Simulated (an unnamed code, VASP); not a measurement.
# What PBE and r²SCAN cost for Mg2CdS3

The system is a crystal of composition Mg2CdS3. A run at the r²SCAN level (12 atoms, 4×4×4 k mesh) finished in 4.8 min in VASP, with 4 MPI ranks on an Intel Xeon Platinum 8559C (Emerald Rapids).

Cell: 12 atoms, space group Cmc2_1, edges of 7.090, 7.090 and 6.622 Å, angles of 90°, 90° and 60°, 24.02 Å³ per atom. Single points with forces and stress, computed with VASP 6.6.1. Settings: plane waves to 520 eV with PAW (Cd, Mg, S); no spin polarisation.

| Method | k mesh | Gap (eV) | Pressure (GPa) | Largest force (eV/Å) | Wall time | Hardware |
| --- | --- | --- | --- | --- | --- | --- |
| PBE | 3×3×3 | 2.56 | 0.0 | 0.007 | 61 s | 1 MPI rank, Intel Xeon Platinum 8488C (Sapphire Rapids) |
| PBEsol | 4×4×4 | 2.42 | −1.8 | 0.175 | 2.1 min | 2 MPI ranks, Intel Xeon Platinum 8488C (Sapphire Rapids) |
| r²SCAN | 4×4×4 | 3.11 | −1.3 | 0.010 | 4.8 min | 4 MPI ranks, Intel Xeon Platinum 8559C (Emerald Rapids) |

No ratio to PBE is drawn for r²SCAN, since the runs differ in hardware and settings. From PBEsol to r²SCAN the gap goes from 2.42 to 3.11 eV.

Starting cell: 6 atoms, space group P-3m1, edges of 3.722, 3.722 and 9.108 Å, angles of 90°, 90° and 120°, 18.21 Å³ per atom. Relaxation of cell and atoms, computed with the unnamed code. Settings: plane waves to 500 eV with PAW; a 12×12×4 k mesh; no spin polarisation; r²SCAN+rVV10. Result: relaxed volume 18.37 Å³/atom, gap 2.28 eV.

The r²SCAN run was launched with `mpirun -np 4 vasp_std > vasp.out`.

Each time is the wall time of a single run on a host shared with other jobs, which makes it rough. The unnamed code was a development build of December 2026. Gaps are read on the k mesh, which can miss the band edges. Results belong to these settings; their convergence is not shown here.
